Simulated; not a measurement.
# Timings for In3N4: PBE, MP2 and more

In3N4 has 7 atoms, and is taken here with a charge of −1 and with spin multiplicity 3, which need not be its ground state. A run at the MP2/def2-TZVPD level (316 basis functions) finished in 32 s, on 4 threads of an Arm Neoverse V2, building on an earlier run. Every run below took under five minutes.

Neighbour distances: In–N 2.29 to 2.47 Å, N–N 1.31 to 1.33 Å. Single points, run with an electronic-structure code. Settings: def2-TZVPD (316 functions); unrestricted; no search from other starts; core potential; started from an earlier run. Hardware for each run: 4 threads of an Arm Neoverse V2.

| Method | Energy (hartree) | Correlation energy (hartree) | Wall time | Notes |
| --- | --- | --- | --- | --- |
| PBE-D4 | −789.30666 | – | 10 s |  |
| r²SCAN-D4 | −789.60522 | – | 26 s |  |
| CAM-B3LYP-D4 | −789.33082 | – | 98 s |  |
| PBE0-D4 | −789.25425 | – | 28 s |  |
| PBE-QIDH | −788.56512 | – | 39 s | 16 frozen orbitals |
| MP2 | −787.04776 | −1.59264 | 32 s | 16 frozen orbitals |

No ratio to PBE-D4 is drawn for the higher levels, because of a start from an earlier run. The highest filled level lies above zero in at least one run, where the extra charge is then held only by the finite basis. ⟨S²⟩ of the unrestricted determinant reaches 2.54, against 2.00 for a pure spin state.

The MP2 run was launched with `dft run in.yaml --threads 4 --pin off --events-out ev --progress --plain --max-ram 8704MiB`.

Each time is the wall time of a single run on a host shared with other jobs, which makes it rough. The program was a development build of December 2026, and later builds may differ in speed. The results hold for the settings shown, and need not be converged.
